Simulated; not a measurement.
How long does CCSD(T) take for CHBSi?

CHBSi has 4 atoms, and is taken here with a charge of +1 and with spin multiplicity 4, which need not be its ground state. A run at the CCSD(T)/def2-QZVPP level (214 basis functions) finished in 40 s, on 4 threads of an Arm Neoverse V2. Every run below took under five minutes.

Neighbour distances: Si–C 1.75 Å, B–Si 2.10 Å, B–C 1.41 Å, Si–H 1.51 Å. Single points, computed with an electronic-structure code.

Method               Basis                       Energy (hartree)  Correlation energy (hartree)  Wall time  Hardware                                            Notes
BLYP                 cc-pVDZ (51 functions)      −352.42529        –                             9.0 s      1 thread, Arm Neoverse N1                           unrestricted
PBE                  cc-pVDZ (51 functions)      −352.20595        –                             9.0 s      1 thread, Arm Neoverse N1                           unrestricted
B97M-V               cc-pVDZ (51 functions)      −352.39192        –                             25 s       1 thread, Arm Neoverse N1                           unrestricted
r²SCAN               cc-pVDZ (51 functions)      −352.38385        –                             23 s       1 thread, Arm Neoverse N1                           unrestricted
HF                   cc-pVDZ (51 functions)      −351.54273        –                             1.4 s      1 thread, Arm Neoverse N1                           unrestricted
B3LYP                cc-pVDZ (51 functions)      −352.46601        –                             7.0 s      1 thread, Arm Neoverse N1                           unrestricted
PBE0                 cc-pVDZ (51 functions)      −352.24192        –                             7.5 s      1 thread, Arm Neoverse N1                           unrestricted
ωB97M-V              cc-pVDZ (51 functions)      −352.40001        –                             13 s       1 thread, Arm Neoverse N1                           unrestricted
B2PLYP               cc-pVDZ (51 functions)      −352.25010        –                             4.8 s      1 thread, Arm Neoverse N1                           7 frozen orbitals; unrestricted
RPA@PBE              cc-pVDZ (51 functions)      −351.91909        −0.40499                      14 s       1 thread, Arm Neoverse N1                           7 frozen orbitals; unrestricted
FIC-NEVPT4(SD)(5,7)  STO-3G (20 functions)       −348.08135        –                             2.6 s      1 thread, Arm Neoverse N1                           frozen core; restricted open-shell; scalar-relativistic
CCSD                 cc-pVDZ (51 functions)      −351.77959        −0.23686                      8.0 s      1 thread, Arm Neoverse N1                           7 frozen orbitals; unrestricted
CCSD(T)              cc-pVDZ (51 functions)      −351.79057        −0.24784                      8.0 s      1 thread, Arm Neoverse N1                           7 frozen orbitals; unrestricted
CCSD(T)              def2-TZVPP (118 functions)  −351.86593        −0.29634                      13 s       1 × NVIDIA H100 + 2 threads, AMD EPYC 7R13 (Zen 3)  7 frozen orbitals; unrestricted
CCSD(T)              def2-QZVPP (214 functions)  −351.89316        −0.31244                      40 s       4 threads, Arm Neoverse V2                          7 frozen orbitals; unrestricted
CCSDT                STO-3G (20 functions)       −347.61181        −0.14665                      8.0 s      1 thread, Arm Neoverse N1                           no frozen orbitals; restricted open-shell
CCSDT(Q)             cc-pVDZ (51 functions)      −351.79363        −0.25091                      70 s       1 thread, Arm Neoverse N1                           7 frozen orbitals; unrestricted

No ratio to PBE/cc-pVDZ is drawn for the higher levels, because of different hardware or settings or searches for a lower state. CCSDT(Q)/cc-pVDZ lies 3.06 millihartree below CCSD(T)/cc-pVDZ.

The CCSD(T)/def2-QZVPP run was launched with:
    dft run in.yaml --threads 4 --pin off --events-out ev --progress --plain --max-ram 9574MiB

Times are wall-clock times, each measured once on a host shared with other jobs, which makes it rough. Other jobs may have used the GPU too. The times of the program are those of a development build of December 2026. Unless noted, its times include a search for a lower state from other starts. The results hold for the settings shown, and need not be converged.
